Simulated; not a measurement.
The cost of calculations on Si8NH17

Si8NH17 has 26 atoms, and is taken here as neutral and with spin multiplicity 1. A run at the RPA@PBE/def2-SVP level (243 basis functions) took 7.5 s, on 4 threads of an Intel Xeon Platinum 8375C (Ice Lake), building on an earlier run. Every run below took under a minute.

Neighbour distances: Si–Si 2.35 to 2.37 Å, Si–N 1.76 Å, Si–H 1.51 Å, N–H 1.03 Å. Single points, computed with an electronic-structure code. Settings: no search from other starts; started from an earlier run. Each run used 4 threads of an Intel Xeon Platinum 8375C (Ice Lake).

Method     Basis                      Energy (hartree)  Correlation energy (hartree)  HOMO–LUMO gap (eV)  Wall time  Notes
PBE-D4     def2-SVP (243 functions)   −2378.92613       –                             3.97                3.4 s
r²SCAN-D4  def2-TZVP (429 functions)  −2380.81918       –                             4.33                12 s
PBE0-D4    def2-SVP (243 functions)   −2379.17576       –                             5.88                6.5 s
MP2        def2-SVP (243 functions)   −2376.02183       −0.96683                      –                   6.0 s      41 frozen orbitals
RPA@PBE    def2-SVP (243 functions)   −2376.79817       −1.84855                      –                   7.5 s      41 frozen orbitals

No ratio to PBE-D4/def2-SVP is drawn for the higher levels, because of different settings or a start from an earlier run.

The RPA@PBE/def2-SVP run was launched with:
    dft run in.yaml --threads 4 --pin off --events-out ev --progress --plain --max-ram 6963MiB

Each time is the wall time of a single run on a host shared with other jobs, which makes it rough. The program was a development build of December 2026, and later builds may differ in speed. Results belong to these settings; their convergence is not shown here.
